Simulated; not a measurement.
# What PBE and full CI cost for BeGa

BeGa has 2 atoms, and is taken here with a charge of +1 and with spin multiplicity 3, which need not be its ground state. A run at the full CI/aug-cc-pVTZ level (105 basis functions) finished in 54 s, on 1 thread of an Arm Neoverse V2. Every run below took under five minutes.

No bond of normal length joins Ga and Be, which come within 3.02 Å. The geometry need not be a minimum. Single points, run with an electronic-structure code. Each one ran with 1 thread of an Arm Neoverse V2.

| Method | Basis | Energy (hartree) | Correlation energy (hartree) | Wall time | Notes |
| --- | --- | --- | --- | --- | --- |
| LDA | aug-cc-pVTZ (105 functions) | −1935.99689 | – | 3.5 s | unrestricted |
| PBE | aug-cc-pVTZ (105 functions) | −1938.92649 | – | 7.5 s | unrestricted |
| r²SCAN | aug-cc-pVTZ (105 functions) | −1939.22631 | – | 19 s | unrestricted; also forces |
| HF | aug-cc-pVTZ (105 functions) | −1937.60735 | – | 3.6 s | unrestricted |
| B3LYP | aug-cc-pVTZ (105 functions) | −1939.30797 | – | 14 s | unrestricted |
| BHLYP | aug-cc-pVTZ (105 functions) | −1939.22774 | – | 12 s | unrestricted |
| PBE0 | aug-cc-pVTZ (105 functions) | −1938.97064 | – | 8.5 s | unrestricted; also forces |
| B2PLYP | aug-cc-pVTZ (105 functions) | −1938.82039 | – | 14 s | 15 frozen orbitals; unrestricted |
| MP2 | 6-31G* (50 functions) | −1937.50802 | −0.22590 | 2.9 s | 9 frozen orbitals; restricted open-shell |
| RPA@PBE | aug-cc-pVTZ (105 functions) | −1937.71377 | −0.12849 | 14 s | 15 frozen orbitals; unrestricted |
| MRCISD+Q(4,7) | cc-pVDZ (41 functions) | −1937.58064 | – | 4.5 s | frozen core; restricted open-shell |
| CCSD(T) | aug-cc-pVTZ (105 functions) | −1937.65721 | −0.04983 | 38 s | 15 frozen orbitals; unrestricted; also forces |
| CCSDT(Q) | aug-cc-pVTZ (105 functions) | −1937.65762 | −0.05025 | 1.8 min | 15 frozen orbitals; unrestricted |
| full CI | aug-cc-pVTZ (105 functions) | −1937.65746 | – | 54 s | 15 frozen orbitals; restricted open-shell |

No ratio to PBE/aug-cc-pVTZ is drawn for the higher levels, because of different settings or searches for a lower state. CCSDT(Q)/aug-cc-pVTZ lies 0.41 millihartree below CCSD(T)/aug-cc-pVTZ.

The full CI/aug-cc-pVTZ run was launched with `dft run in.yaml --threads 1 --pin off --events-out ev --progress --plain --max-ram 2393MiB`.

Times are wall-clock times, each measured once on a host shared with other jobs, which makes it rough. The program was a development build of December 2026, and later builds may differ in speed. Unless noted, its times include a search for a lower state from other starts. Results belong to these settings; their convergence is not shown here.
